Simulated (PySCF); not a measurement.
C8H8F2 at 2 levels of theory: results, times and hardware

C8H8F2 (SMILES FC(F)C1=CC=CC12CC2) has 18 atoms, and is taken here as neutral and with spin multiplicity 1. An NMR calculation at the PBE0/pcSseg-1 level (210 basis functions) took 56 s in PySCF, on 1 thread of an Arm Neoverse N1.

Neighbour distances: C–F 1.36 Å, C–C 1.36 to 1.53 Å, C–H 1.09 to 1.10 Å. TDDFT calculation with polarisability, computed with PySCF 2.14.0 (with in-house routines). Settings: def2-SVPD (270 functions); density fitting; continuum solvent, acetonitrile. CAM-B3LYP (6 singlets) took 2.0 min on 1 thread of an Arm Neoverse N1. Result: lowest singlet excitation 4.83 eV, HOMO–LUMO gap 7.85 eV.

The geometry is the same as above. NMR calculation, run with PySCF 2.14.0 (with in-house routines). Settings: pcSseg-1 (210 functions); density fitting; continuum solvent, dimethylsulfoxide. PBE0 took 56 s on 1 thread of an Arm Neoverse N1. Result: mean C shielding 87.7 ppm, mean H shielding 26.76 ppm, HOMO–LUMO gap 5.55 eV.

Each time is the wall time of a single run on a host shared with other jobs, which makes it rough. The results hold for the settings shown, and need not be converged.
